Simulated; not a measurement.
# How long does CCSD(T) take for CH6OSSi?

CH6OSSi (SMILES OCS[SiH3]) has 10 atoms, and is taken here as neutral and with spin multiplicity 1. A run at the CCSD(T)/def2-TZVPP level (230 basis functions) needed 2.1 min, on 2 threads of an Arm Neoverse V1.

Neighbour distances include: Si–S 2.13 Å, C–S 1.84 Å, C–O 1.39 Å, Si–H 1.48 to 1.49 Å. Single points, run with an electronic-structure code. Each run used 2 threads of an Arm Neoverse V1.

| Method | Basis | Energy (hartree) | Correlation energy (hartree) | HOMO–LUMO gap (eV) | Dipole (D) | Wall time | Notes |
| --- | --- | --- | --- | --- | --- | --- | --- |
| BLYP-D4 | def2-TZVPP (230 functions) | −804.67159 | – | 5.07 | – | 2.9 s |  |
| revPBE-D4 | def2-TZVPP (230 functions) | −804.55494 | – | 5.15 | – | 3.0 s |  |
| B97M-V | def2-TZVPP (230 functions) | −804.50197 | – | 5.66 | – | 14 s |  |
| r²SCAN-D4 | def2-TZVPP (230 functions) | −804.58659 | – | 5.70 | 1.63 | 7.0 s | also forces |
| BHLYP-D4 | def2-TZVPP (230 functions) | −804.64354 | – | 9.17 | – | 4.4 s |  |
| HSE06-D4 | def2-TZVPP (230 functions) | −804.29599 | – | 6.42 | – | 4.6 s |  |
| PBE0-D4 | def2-TZVPP (230 functions) | −804.31643 | – | 7.19 | – | 4.3 s |  |
| B2PLYP | def2-TZVPP (230 functions) | −804.36319 | – | – | – | 7.5 s | 12 frozen orbitals |
| MP2 | def2-QZVPP (434 functions) | −803.56860 | −0.77668 | – | – | 29 s | 12 frozen orbitals |
| RPA@PBE | def2-TZVPP (230 functions) | −803.92935 | −1.21829 | – | – | 6.5 s | 12 frozen orbitals |
| CCSD(T) | def2-TZVPP (230 functions) | −803.56437 | −0.79839 | – | – | 2.1 min | 12 frozen orbitals |

On like hardware and at like settings, B2PLYP/def2-TZVPP took about 2.6 times as long as BLYP-D4/def2-TZVPP, RPA@PBE/def2-TZVPP about 2.2 times and CCSD(T)/def2-TZVPP about 43 times. No ratio to BLYP-D4/def2-TZVPP is drawn for r²SCAN-D4/def2-TZVPP or MP2/def2-QZVPP, since the runs differ in settings.

The CCSD(T)/def2-TZVPP run was launched with `dft run in.yaml --threads 2 --pin off --events-out ev --progress --plain --max-ram 4352MiB`.

Each time is the wall time of a single run on a shared host, where other jobs can slow it. The program was a development build of December 2026, and later builds may differ in speed. Unless noted, its times include a search for a lower state from other starts. Results belong to these settings; their convergence is not shown here.
